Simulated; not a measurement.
# How long does CCSD(T) take for Si2H3O2F?

Si2H3O2F (SMILES O[Si]1(F)O[SiH2]1) has 8 atoms, and is taken here as neutral and with spin multiplicity 1. A run at the CCSD(T)/def2-TZVPP level (219 basis functions) finished in 2.4 min, on 2 threads of an Arm Neoverse V1. Every run below took under five minutes.

Neighbour distances include: Si–Si 2.18 Å, Si–F 1.59 Å, Si–O 1.62 to 1.72 Å, Si–H 1.48 Å. Single points, computed with an electronic-structure code. Hardware for each run: 2 threads of an Arm Neoverse V1.

| Method | Basis | Energy (hartree) | Correlation energy (hartree) | HOMO–LUMO gap (eV) | Dipole (D) | Wall time | Notes |
| --- | --- | --- | --- | --- | --- | --- | --- |
| LDA | def2-TZVPP (219 functions) | −827.34479 | – | 3.97 | – | 1.7 s |  |
| revPBE-D4 | def2-TZVPP (219 functions) | −831.17181 | – | 4.11 | – | 2.7 s |  |
| B97M-V | def2-TZVPP (219 functions) | −831.13766 | – | 4.55 | – | 12 s |  |
| r²SCAN-D4 | def2-TZVPP (219 functions) | −831.20617 | – | 4.63 | 1.50 | 7.0 s | also forces |
| CAM-B3LYP-D4 | def2-TZVPP (219 functions) | −831.31894 | – | 8.45 | – | 4.7 s |  |
| HSE06-D4 | def2-TZVPP (219 functions) | −830.84747 | – | 5.35 | – | 4.6 s |  |
| PBE0-D4 | def2-TZVPP (219 functions) | −830.87125 | – | 6.12 | – | 4.0 s |  |
| PBE-QIDH | def2-TZVPP (219 functions) | −830.66755 | – | – | – | 7.5 s | 13 frozen orbitals |
| MP2 | def2-QZVPP (401 functions) | −830.13117 | −1.03268 | – | – | 24 s | 13 frozen orbitals |
| RPA@PBE | def2-TZVPP (219 functions) | −830.48472 | −1.48985 | – | – | 6.5 s | 13 frozen orbitals |
| CCSD(T) | def2-TZVPP (219 functions) | −830.07334 | −1.00602 | – | – | 2.4 min | 13 frozen orbitals |

At the same numerical settings on the same kind of machine, PBE-QIDH/def2-TZVPP took about 4.4 times as long as LDA/def2-TZVPP, RPA@PBE/def2-TZVPP about 3.8 times and CCSD(T)/def2-TZVPP about 85 times. No ratio to LDA/def2-TZVPP is drawn for r²SCAN-D4/def2-TZVPP or MP2/def2-QZVPP, since the runs differ in settings.

The CCSD(T)/def2-TZVPP run was launched with `dft run in.yaml --threads 2 --pin off --events-out ev --progress --plain --max-ram 4352MiB`.

Times are wall-clock times, each measured once on a shared host, where other jobs can slow it. The times of the program are those of a development build of December 2026. Unless noted, its times include a search for a lower state from other starts. The results hold for the settings shown, and need not be converged.
